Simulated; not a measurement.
# Timings for CH3IMg: PBE, CCSD(T) and more

CH3IMg has 6 atoms, and is taken here with a charge of +1 and with spin multiplicity 2. A run at the CCSD(T)/def2-TZVPP level (155 basis functions) finished in 1.7 min, on 4 threads of an AMD EPYC 7B13 (Zen 3), building on an earlier run. Every run below took under five minutes.

Neighbour distances: Mg–I 2.57 Å, Mg–C 2.08 Å, C–H 1.10 Å. Single points, computed with an electronic-structure code. Settings: unrestricted; no search from other starts; core potential; started from an earlier run. Hardware for each run: 4 threads of an AMD EPYC 7B13 (Zen 3).

| Method | Basis | Energy (hartree) | Correlation energy (hartree) | Wall time | Notes |
| --- | --- | --- | --- | --- | --- |
| PBE-D4 | def2-TZVP (131 functions) | −537.25302 | – | 4.5 s |  |
| r²SCAN-D4 | def2-TZVP (131 functions) | −537.50861 | – | 9.0 s |  |
| PBE0-D4 | def2-TZVP (131 functions) | −537.29632 | – | 3.7 s |  |
| CCSD(T) | def2-TZVPP (155 functions) | −536.50776 | −0.84795 | 1.7 min | 6 frozen orbitals |

No ratio to PBE-D4/def2-TZVP is drawn for r²SCAN-D4/def2-TZVP, PBE0-D4/def2-TZVP or CCSD(T)/def2-TZVPP, because of different settings or a start from an earlier run.

The CCSD(T)/def2-TZVPP run was launched with `dft run in.yaml --threads 4 --pin off --events-out ev --progress --plain --max-ram 3916MiB`.

Each time is the wall time of a single run on a shared host, where other jobs can slow it. The times of the program are those of a development build of December 2026. The results hold for the settings shown, and need not be converged.
